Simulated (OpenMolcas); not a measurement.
# Timings for C2H3BN: BP86, CCSD and more

C2H3BN (SMILES C[B]C#N) has 7 atoms, and is taken here as neutral and with spin multiplicity 2. A run at the CCSD/def2-SVP level (71 basis functions) needed 33 s in OpenMolcas, on 1 thread of an Arm Neoverse V2. Every run below took under five minutes.

Neighbour distances: C–N 1.18 Å, B–C 1.42 to 1.53 Å, C–H 1.09 Å. Single points, run with OpenMolcas 26.06. Each run used 1 thread of an Arm Neoverse V2.
- BP86 (def2-SVP, 71 functions; unrestricted; also forces): 46 s; energy −157.40676 hartree, dipole 4.16 D
- HF (def2-SVP, 71 functions; unrestricted; also forces): 19 s; energy −156.42743 hartree, dipole 4.14 D
- B3LYP (6-31G*, 66 functions; unrestricted; Cartesian functions; also forces): 40 s; energy −157.53604 hartree, dipole 4.22 D
- PBE0 (def2-SVP, 71 functions; unrestricted; also forces): 75 s; energy −157.21489 hartree, dipole 4.26 D
- CCSD (def2-SVP, 71 functions; 4 frozen orbitals; restricted open-shell): 33 s; energy −156.93001 hartree

On like hardware and at like settings, PBE0/def2-SVP took about 1.6 times as long as BP86/def2-SVP. No ratio to BP86/def2-SVP is drawn for B3LYP/6-31G* or CCSD/def2-SVP, since the runs differ in settings. ⟨S²⟩ of the unrestricted determinant reaches 0.99, against 0.75 for a pure spin state.

The CCSD/def2-SVP run was launched with `pymolcas job.input > job.log`.

Each time is the wall time of a single run on a host shared with other jobs, which makes it rough. The results hold for the settings shown, and need not be converged.
